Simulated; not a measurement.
# NiAl at 3 levels of theory: results, times and hardware

The system is a crystal of composition NiAl. A relaxation of cell and atoms at the r²SCAN level (8 atoms, 6×4×4 k mesh) needed 40 s, on 4 threads of an AMD EPYC 9R45 (Zen 5). Every run below took under a minute.

Starting cell: 8 atoms, space group C2/m, edges of 4.601, 4.601 and 5.313 Å, angles of 90°, 106.8° and 99.6°, 13.26 Å³ per atom. Relaxations of cell and atoms, run with an electronic-structure code. Settings: a 6×4×4 k mesh; no spin polarisation. Each one ran with 4 threads of an AMD EPYC 9R45 (Zen 5).

| Method | Basis | Relaxed volume (Å³/atom) | Gap (eV) | Wall time |
| --- | --- | --- | --- | --- |
| PBE | PAW, 420 eV | 12.33 | none | 13 s |
| PBEsol | PAW, 420 eV | 11.93 | none | 15 s |
| r²SCAN | PAW, 500 eV | 11.95 | none | 40 s |

No ratio to PBE is drawn for r²SCAN, since the runs differ in settings.

The r²SCAN run was launched with `dft run input.yaml --threads 4 --pin off --max-ram 10240MiB --backend cpu --events-out ev --progress --plain --runs-dir out`.

Times are wall-clock times, each measured once on a shared host, where other jobs can slow it. The times of the program are those of a development build of December 2026. The results hold for the settings shown, and need not be converged.
